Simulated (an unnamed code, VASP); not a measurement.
# Timings for PbP3: revPBE and r²SCAN

The system is a crystal of composition PbP3. A run at the r²SCAN level (8 atoms, 6×6×8 k mesh) finished in 15 min in VASP, with 1 MPI rank on an AMD EPYC (Zen 5).

Cell: 8 atoms, space group P6_3/mmc, edges of 6.042, 6.042 and 5.580 Å, angles of 90°, 90° and 120°, 22.05 Å³ per atom. Single points with forces, stress and fields on a grid, computed with VASP 6.6.1. Settings: a 6×6×8 k mesh; no spin polarisation.

| Method | Basis | Gap (eV) | Pressure (GPa) | Largest force (eV/Å) | Wall time | Hardware |
| --- | --- | --- | --- | --- | --- | --- |
| revPBE | PAW (P, Pb_d), 520 eV | none | 1.6 | 0.221 | 2.0 min | 1 MPI rank, Intel Xeon 6975P-C (Granite Rapids) |
| r²SCAN | PAW (P, Pb_d), 550 eV | none | −0.2 | 0.109 | 15 min | 1 MPI rank, AMD EPYC (Zen 5) |

No ratio is drawn from the two times, since the runs differ in hardware and settings. The time of r²SCAN includes a first step with PBE, which took 2.9 min. A busy host probably lengthened the run of revPBE.

Starting cell: 8 atoms, space group P6_3/mmc, edges of 6.222, 6.222 and 4.994 Å, angles of 90°, 90° and 120°, 20.93 Å³ per atom. Relaxation of cell and atoms, run with the unnamed code. Settings: plane waves to 500 eV with PAW; a 3×3×4 k mesh; no spin polarisation; r²SCAN. Result: relaxed volume 19.98 Å³/atom, no gap.

Each step of the r²SCAN (VASP) run was launched with `mpirun -np 1 vasp_std > vasp.out`.

Each time is the wall time of a single run on a shared host, where other jobs can slow it. The unnamed code was a development build of December 2026. Results belong to these settings; their convergence is not shown here.
